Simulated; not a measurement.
# Si2Cl at 10 levels of theory: results, times and hardware

Si2Cl has 3 atoms, and is taken here with a charge of +1 and with spin multiplicity 3, which need not be its ground state. A run at the CCSD(T)/def2-QZVPP level (210 basis functions) finished in 45 s, on 4 threads of an Intel Xeon 6975P-C (Granite Rapids). Every run below took under a minute.

Neighbour distances: Si–Cl 2.08 Å, Si–Si 2.32 Å. Single points, run with an electronic-structure code. Settings: unrestricted.

| Method | Basis | Energy (hartree) | Correlation energy (hartree) | Wall time | Hardware | Notes |
| --- | --- | --- | --- | --- | --- | --- |
| PBE | cc-pVDZ (54 functions) | −1038.35610 | – | 2.2 s | 1 thread, Intel Xeon 6975P-C (Granite Rapids) |  |
| r²SCAN | cc-pVDZ (54 functions) | −1038.74373 | – | 5.5 s | 1 thread, Intel Xeon 6975P-C (Granite Rapids) | also forces |
| HF | cc-pVDZ (54 functions) | −1037.05265 | – | 1.2 s | 1 thread, Intel Xeon 6975P-C (Granite Rapids) |  |
| B3LYP | cc-pVDZ (54 functions) | −1038.88123 | – | 1.5 s | 1 thread, Intel Xeon 6975P-C (Granite Rapids) |  |
| PBE0 | cc-pVDZ (54 functions) | −1038.43681 | – | 2.0 s | 1 thread, Intel Xeon 6975P-C (Granite Rapids) | also forces |
| r²SCANh | cc-pVDZ (54 functions) | −1038.73779 | – | 2.9 s | 1 thread, Intel Xeon 6975P-C (Granite Rapids) |  |
| B2PLYP | cc-pVDZ (54 functions) | −1038.43789 | – | 2.4 s | 1 thread, Intel Xeon 6975P-C (Granite Rapids) | 15 frozen orbitals |
| RPA@PBE | cc-pVDZ (54 functions) | −1037.48898 | −0.47314 | 3.6 s | 1 thread, Intel Xeon 6975P-C (Granite Rapids) | 15 frozen orbitals |
| CCSD(T) | cc-pVDZ (54 functions) | −1037.35447 | −0.30182 | 8.5 s | 1 thread, Intel Xeon 6975P-C (Granite Rapids) | 15 frozen orbitals; also forces |
| CCSD(T) | def2-TZVPP (126 functions) | −1037.46703 | −0.39066 | 25 s | 1 × NVIDIA H100 + 2 threads, AMD EPYC 7R13 (Zen 3) | 15 frozen orbitals |
| CCSD(T) | def2-QZVPP (210 functions) | −1037.52530 | −0.41956 | 45 s | 4 threads, Intel Xeon 6975P-C (Granite Rapids) | 15 frozen orbitals |
| CCSDT(Q) | cc-pVDZ (54 functions) | −1037.35798 | −0.30533 | 38 s | 1 thread, Intel Xeon 6975P-C (Granite Rapids) | 15 frozen orbitals |

No ratio to PBE/cc-pVDZ is drawn for the higher levels, because of different hardware or settings or searches for a lower state. ⟨S²⟩ of the unrestricted determinant reaches 2.19, against 2.00 for a pure spin state. CCSDT(Q)/cc-pVDZ lies 3.51 millihartree below CCSD(T)/cc-pVDZ. The T1 diagnostic reaches 0.047, so coupled cluster is less dependable here than usual.

The CCSD(T)/def2-QZVPP run was launched with `dft run in.yaml --threads 4 --pin off --events-out ev --progress --plain --max-ram 9574MiB`.

Each time is the wall time of a single run on a shared host, where other jobs can slow it. Other jobs may have used the GPU too. The program was a development build of December 2026, and later builds may differ in speed. Unless noted, its times include a search for a lower state from other starts. Results belong to these settings; their convergence is not shown here.
